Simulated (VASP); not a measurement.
Nb2PdSe5: results and run times by method

The system is a crystal of composition Nb2PdSe5. A run at the r²SCAN level (8 atoms, 6×6×4 k mesh) finished in 23 min in VASP, with 1 MPI rank on an AMD EPYC (Zen 5).

Cell: 8 atoms, space group P31m, edges of 6.886, 6.886 and 7.062 Å, angles of 90°, 90° and 120°, 36.25 Å³ per atom. Single points with forces and stress, computed with VASP 6.6.1. Settings: no spin polarisation.

Method  Basis                        k mesh  Gap (eV)  Pressure (GPa)  Largest force (eV/Å)  Wall time  Hardware
PBE     PAW (Nb_sv, Pd, Se), 520 eV  3×3×2   0.97      0.0             0.024                 5.2 min    1 MPI rank, Intel Xeon Platinum 8259CL (Cascade Lake)
r²SCAN  PAW (Nb_sv, Pd, Se), 550 eV  6×6×4   0.77      −1.0            0.312                 23 min     1 MPI rank, AMD EPYC (Zen 5)

No ratio is drawn from the two times, since the runs differ in hardware and settings. The time of r²SCAN includes a first step with PBE, which took 6.0 min.

Each step of the r²SCAN run was launched with:
    mpirun -np 1 vasp_std > vasp.out

Times are wall-clock times, each measured once on a host shared with other jobs, which makes it rough. Gaps are read on the k mesh, which can miss the band edges. The results hold for the settings shown, and need not be converged.
